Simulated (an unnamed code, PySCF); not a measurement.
# The cost of calculations on C4H7BSi

C4H7BSi (SMILES BC1=CC=C[SiH2]1) has 13 atoms, and is taken here as neutral and with spin multiplicity 1. A run at the CCSD(T)/def2-SVP level (123 basis functions) took 7.8 s in the unnamed code, on 2 threads of an Intel Xeon 6975P-C (Granite Rapids).

Neighbour distances include: Si–C 1.88 Å, C–C 1.36 to 1.47 Å, B–C 1.53 Å, Si–H 1.50 Å. Single points, run with the unnamed code. Each run used 2 threads of an Intel Xeon 6975P-C (Granite Rapids).
- MP2 (def2-TZVPP, 295 functions; 10 frozen orbitals): 7.8 s; energy −470.03754 hartree, correlation energy −0.84581 hartree
- CCSD(T) (def2-SVP, 123 functions; 10 frozen orbitals): 7.8 s; energy −469.67906 hartree, correlation energy −0.78617 hartree

No cost ratio is given, since the runs differ in settings.

Another geometry was used too. Neighbour distances include: Si–C 1.89 to 1.90 Å, C–C 1.34 to 1.45 Å, B–C 1.53 Å, Si–H 1.46 Å. NMR calculation, computed with PySCF 2.14.0 (with in-house routines). Settings: 6-31++G** (154 functions); density fitting; LC-ωPBE. Result: mean C shielding 49.0 ppm, mean H shielding 25.11 ppm, HOMO–LUMO gap 9.30 eV.

Neighbour distances include: Si–C 1.89 to 1.90 Å, C–C 1.34 to 1.45 Å, B–C 1.53 Å, Si–H 1.46 Å. Single point, computed with the unnamed code. Settings: def2-SVP (123 functions); no search from other starts. r²SCAN-D4 took 1.3 s on 2 threads of an Intel Xeon 6975P-C (Granite Rapids). Result: energy −470.55325 hartree, HOMO–LUMO gap 3.20 eV.

The CCSD(T)/def2-SVP run was launched with `dft run input.yaml --threads 2 --pin off --max-ram 5220MiB --events-out events.jsonl --progress --plain --runs-dir runs`.

Times are wall-clock times, each measured once on a shared host, where other jobs can slow it. The unnamed code was a development build of December 2026, and later builds may differ in speed. Unless noted, its times include a search for a lower state from other starts. The results hold for the settings shown, and need not be converged.
